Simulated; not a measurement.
# How long does CCSD(T) take for BSiH3O4F2?

BSiH3O4F2 (SMILES OB(O)O[Si](O)(F)F) has 11 atoms, and is taken here as neutral and with spin multiplicity 1. A run at the CCSD(T)/def2-SVP level (131 basis functions) finished in 32 s, on 2 threads of a virtual AMD Turin (Zen 5).

Neighbour distances: Si–F 1.60 Å, Si–O 1.62 to 1.65 Å, B–O 1.35 to 1.37 Å, O–H 0.96 to 0.97 Å. Single points, run with an electronic-structure code. Each run used 2 threads of a virtual AMD Turin (Zen 5).
- PBE0 (def2-SVPD, 206 functions; also forces): 7.8 s; energy −816.02182 hartree, HOMO–LUMO gap 9.52 eV, dipole 3.90 D
- MP2 (def2-TZVPP, 301 functions; 12 frozen orbitals): 9.3 s; energy −816.03875 hartree, correlation energy −1.64576 hartree
- CCSD(T) (def2-SVP, 131 functions; 12 frozen orbitals): 32 s; energy −814.92532 hartree, correlation energy −1.31840 hartree

No ratio to PBE0/def2-SVPD is drawn for MP2/def2-TZVPP or CCSD(T)/def2-SVP, since the runs differ in settings.

Another geometry was used too. Neighbour distances: Si–F 1.59 Å, Si–O 1.60 Å, B–O 1.35 to 1.36 Å, O–H 0.96 Å. Single point, run with an electronic-structure code. Settings: def2-SVP (131 functions); no search from other starts. r²SCAN-D4 took 2.2 s on 2 threads of a virtual AMD Turin (Zen 5). Result: energy −816.36262 hartree, HOMO–LUMO gap 8.97 eV.

The CCSD(T)/def2-SVP run was launched with `dft run input.yaml --threads 2 --pin off --max-ram 6090MiB --events-out events.jsonl --progress --plain --runs-dir runs`.

Times are wall-clock times, each measured once on a shared host, where other jobs can slow it. The program was a development build of December 2026, and later builds may differ in speed. Unless noted, its times include a search for a lower state from other starts. Results belong to these settings; their convergence is not shown here.
